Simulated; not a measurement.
# How long does CCSD(T) take for CH3AlN?

CH3AlN has 6 atoms, and is taken here as neutral and with spin multiplicity 2. A run at the CCSD(T)/def2-TZVPP level (146 basis functions) took 39 s, on 2 threads of an Arm Neoverse V1.

Neighbour distances include: Al–N 1.96 Å, Al–C 2.06 Å, C–N 1.25 Å, Al–H 1.58 Å. Single points, computed with an electronic-structure code. Settings: def2-TZVPP (146 functions); unrestricted. Hardware for each run: 2 threads of an Arm Neoverse V1.
- PBE-D4: 2.2 s; energy −336.79153 hartree
- r²SCAN-D4: 5.5 s; energy −336.96587 hartree
- B3LYP-D4: 2.8 s; energy −337.07943 hartree
- PBE0-D4: 2.9 s; energy −336.81847 hartree
- ωB97M-V: 9.5 s; energy −336.99162 hartree
- CCSD(T) (7 frozen orbitals): 39 s; energy −336.41510 hartree, correlation energy −0.45694 hartree

No ratio to PBE-D4 is drawn for the higher levels, because of different settings or searches for a lower state.

The CCSD(T) run was launched with `dft run in.yaml --threads 2 --pin off --events-out ev --progress --plain --max-ram 4352MiB`.

Times are wall-clock times, each measured once on a shared host, where other jobs can slow it. The program was a development build of December 2026, and later builds may differ in speed. Unless noted, its times include a search for a lower state from other starts. Results belong to these settings; their convergence is not shown here.
